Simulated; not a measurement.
# The cost of calculations on CH6Al

CH6Al has 8 atoms, and is taken here with a charge of −1 and with spin multiplicity 3, which need not be its ground state. A run at the PBE0-D4/def2-TZVPD level (134 basis functions) took 2.1 s, on 4 threads of an Arm Neoverse V1. Every run below took under ten seconds.

Neighbour distances: Al–C 2.03 Å, Al–H 1.64 Å, C–H 1.10 Å. Single points, computed with an electronic-structure code. Settings: def2-TZVPD (134 functions); unrestricted; no search from other starts. Each run used 4 threads of an Arm Neoverse V1.
- PBE-D4 (started from an earlier run): 3.4 s; energy −283.80720 hartree
- r²SCAN-D4 (started from an earlier run): 4.9 s; energy −283.95121 hartree
- PBE0-D4: 2.1 s; energy −283.83535 hartree

No ratio to PBE-D4 is drawn for r²SCAN-D4 or PBE0-D4, because of different settings or a start from an earlier run. The highest filled level lies above zero in at least one run, where the extra charge is then held only by the finite basis.

The PBE0-D4 run was launched with `dft run in.yaml --threads 4 --pin off --events-out ev --progress --plain --max-ram 3916MiB`.

Times are wall-clock times, each measured once on a shared host, where other jobs can slow it. The program was a development build of December 2026, and later builds may differ in speed. The results hold for the settings shown, and need not be converged.
